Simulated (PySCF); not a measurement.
# C4H7BSe at 3 levels of theory: results, times and hardware

C4H7BSe (SMILES BC1C=C[Se]C1) has 13 atoms, and is taken here as neutral and with spin multiplicity 1. An NMR calculation at the PBE0/pcSseg-1 level (161 basis functions) finished in 21 s in PySCF, on 1 thread of an Arm Neoverse V1. Every run below took under a minute.

Neighbour distances include: C–Se 1.89 to 1.98 Å, C–C 1.33 to 1.53 Å, B–C 1.58 Å, C–H 1.08 to 1.10 Å. NMR calculations, run with PySCF 2.14.0 (with in-house routines). Settings: density fitting.
- B97-2 (pcseg-1, 132 functions; also field gradients and a triplet excitation): 16 s on 1 thread of an Arm Neoverse V2; mean C shielding 107.3 ppm, mean H shielding 26.62 ppm, HOMO–LUMO gap 3.93 eV
- PBE0 (pcSseg-1, 161 functions; also field gradients and a triplet excitation): 21 s on 1 thread of an Arm Neoverse V1; mean C shielding 97.4 ppm, mean H shielding 26.32 ppm, HOMO–LUMO gap 4.10 eV
- X3LYP (ANO-RCC-VDZP, 132 functions): 26 s on 1 thread of an Arm Neoverse V1; mean C shielding 99.5 ppm, mean H shielding 26.43 ppm, HOMO–LUMO gap 3.90 eV

No ratio to B97-2/pcseg-1 is drawn for PBE0/pcSseg-1 or X3LYP/ANO-RCC-VDZP, since the runs differ in hardware and settings.

Each time is the wall time of a single run on a shared host, where other jobs can slow it. Results belong to these settings; their convergence is not shown here.
